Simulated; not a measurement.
# Timings for Cu4H3: PBE, PBE0 and more

Cu4H3 has 7 atoms, and is taken here with a charge of +1 and with spin multiplicity 3, which need not be its ground state. A run at the PBE0-D4/def2-TZVP level (198 basis functions) needed 14 s, on 4 threads of an Intel Xeon 6975P-C (Granite Rapids). Every run below took under a minute.

Neighbour distances: Cu–Cu 2.34 to 2.91 Å, Cu–H 1.62 to 1.69 Å. Single points, computed with an electronic-structure code. Settings: def2-TZVP (198 functions); unrestricted; no search from other starts. Each run used 4 threads of an Intel Xeon 6975P-C (Granite Rapids).
- PBE-D4 (started from an earlier run): 4.9 s; energy −6562.70191 hartree
- r²SCAN-D4 (started from an earlier run): 12 s; energy −6563.62173 hartree
- PBE0-D4: 14 s; energy −6562.66157 hartree

No ratio to PBE-D4 is drawn for r²SCAN-D4 or PBE0-D4, because of different settings or a start from an earlier run.

The PBE0-D4 run was launched with `dft run in.yaml --threads 4 --pin off --events-out ev --progress --plain --max-ram 4787MiB`.

Times are wall-clock times, each measured once on a shared host, where other jobs can slow it. The times of the program are those of a development build of December 2026. The results hold for the settings shown, and need not be converged.
